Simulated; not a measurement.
# The cost of calculations on C2H5BrFGa

C2H5BrFGa (SMILES C[CH2][Ga]([F])[Br]) has 10 atoms, and is taken here as neutral and with spin multiplicity 1. A run at the CCSD(T)/def2-SVP level (131 basis functions) finished in 21 s, on 4 threads of an Arm Neoverse V2. Every run below took under a minute.

Neighbour distances include: Ga–Br 2.28 Å, Ga–F 1.75 Å, Ga–C 1.96 Å, C–C 1.52 Å. Single points, computed with an electronic-structure code. Each run used 4 threads of an Arm Neoverse V2.

| Method | Basis | Energy (hartree) | Correlation energy (hartree) | HOMO–LUMO gap (eV) | Dipole (D) | Wall time | Notes |
| --- | --- | --- | --- | --- | --- | --- | --- |
| BLYP-D4 | def2-TZVPP (259 functions) | −4678.31774 | – | 5.14 | – | 2.6 s |  |
| revPBE-D4 | def2-TZVPP (259 functions) | −4677.85956 | – | 5.32 | – | 2.9 s |  |
| B97M-V | def2-TZVPP (259 functions) | −4677.39483 | – | 5.71 | – | 14 s |  |
| r²SCAN-D4 | def2-TZVPP (259 functions) | −4678.14967 | – | 5.81 | 3.24 | 7.5 s | also forces |
| HSE06-D4 | def2-TZVPP (259 functions) | −4677.51920 | – | 6.54 | – | 5.5 s |  |
| LC-ωPBE | def2-TZVPP (259 functions) | −4677.55545 | – | 12.07 | – | 3.8 s |  |
| PBE0-D4 | def2-TZVPP (259 functions) | −4677.52453 | – | 7.31 | – | 4.9 s |  |
| B2PLYP | def2-TZVPP (259 functions) | −4677.38769 | – | – | – | 9.0 s | 21 frozen orbitals |
| MP2 | def2-TZVPP (259 functions) | −4675.04033 | −1.09776 | – | – | 5.5 s | 21 frozen orbitals |
| RPA@PBE | def2-TZVPP (259 functions) | −4675.56443 | −1.70087 | – | – | 8.0 s | 21 frozen orbitals |
| CCSD(T) | def2-SVP (131 functions) | −4674.12252 | −0.95801 | – | – | 21 s | 21 frozen orbitals |

With matching settings and hardware, B2PLYP/def2-TZVPP took about 3.5 times as long as BLYP-D4/def2-TZVPP, MP2/def2-TZVPP about 2.1 times and RPA@PBE/def2-TZVPP about 3.1 times. No ratio to BLYP-D4/def2-TZVPP is drawn for r²SCAN-D4/def2-TZVPP or CCSD(T)/def2-SVP, since the runs differ in settings.

The CCSD(T)/def2-SVP run was launched with `dft run in.yaml --threads 4 --pin off --events-out ev --progress --plain --max-ram 10444MiB`.

Each time is the wall time of a single run on a shared host, where other jobs can slow it. The program was a development build of December 2026, and later builds may differ in speed. Unless noted, its times include a search for a lower state from other starts. Results belong to these settings; their convergence is not shown here.
